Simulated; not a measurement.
C3H6GeO2: results and run times by method

C3H6GeO2 (SMILES C[C](=O)[GeH2][CH]=O) has 12 atoms, and is taken here as neutral and with spin multiplicity 1. A run at the r²SCAN-D4/def2-SVP level (132 basis functions) finished in 1.6 s, on 4 threads of an Arm Neoverse V1. Every run below took under ten seconds.

Neighbour distances include: Ge–C 2.01 to 2.02 Å, C–O 1.20 Å, C–C 1.49 Å, Ge–H 1.51 Å. Single points, computed with an electronic-structure code. Hardware for each run: 4 threads of an Arm Neoverse V1.

Method     Basis                     Energy (hartree)  Wall time  Notes
r²SCAN-D4  def2-SVP (132 functions)  −2344.72269       1.6 s      no search from other starts
HF         STO-3G (49 functions)     −2315.10403       0.20 s

No cost ratio is given, since the runs differ in settings.

The r²SCAN-D4/def2-SVP run was launched with:
    dft run input.yaml --threads 4 --pin off --max-ram 7830MiB --events-out events.jsonl --progress --plain --runs-dir runs

Each time is the wall time of a single run on a shared host, where other jobs can slow it. The times of the program are those of a development build of December 2026. Unless noted, its times include a search for a lower state from other starts. The results hold for the settings shown, and need not be converged.
